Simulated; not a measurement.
# TiSe2 at 2 levels of theory: results, times and hardware

The system is a crystal of composition TiSe2. A relaxation of cell and atoms at the r²SCAN+U level (12 atoms, 6×6×4 k mesh) needed 7.7 min, on 2 threads of a virtual AMD Turin (Zen 5).

Starting cell: 12 atoms, space group C2/m, edges of 8.314, 8.314 and 8.342 Å, angles of 105.9°, 105.9° and 35.4°, 26.68 Å³ per atom. Relaxation of cell and atoms, computed with an electronic-structure code. Settings: plane waves to 500 eV with PAW; a 6×6×4 k mesh; no spin polarisation. r²SCAN+U (U = 4 eV on Ti) took 7.7 min on 2 threads of a virtual AMD Turin (Zen 5). Result: relaxed volume 26.66 Å³/atom, gap 0.94 eV.

Starting cell: 3 atoms, edges of 3.539, 3.539 and 6.730 Å, angles of 90.1°, 90.1° and 60°, 24.33 Å³ per atom. Relaxation of cell and atoms, computed with an electronic-structure code. Settings: plane waves to 420 eV with PAW; a 16×16×8 k mesh; no spin polarisation. PBE took 11 min on 1 thread of an Arm Neoverse N1. Result: relaxed volume 24.24 Å³/atom, no gap.

The r²SCAN+U run was launched with `dft run input.yaml --threads 2 --pin off --max-ram 5120MiB --backend cpu --events-out ev --progress --plain --runs-dir out`.

Times are wall-clock times, each measured once on a host shared with other jobs, which makes it rough. The program was a development build of December 2026, and later builds may differ in speed. Gaps are read on the k mesh, which can miss the band edges. The results hold for the settings shown, and need not be converged.
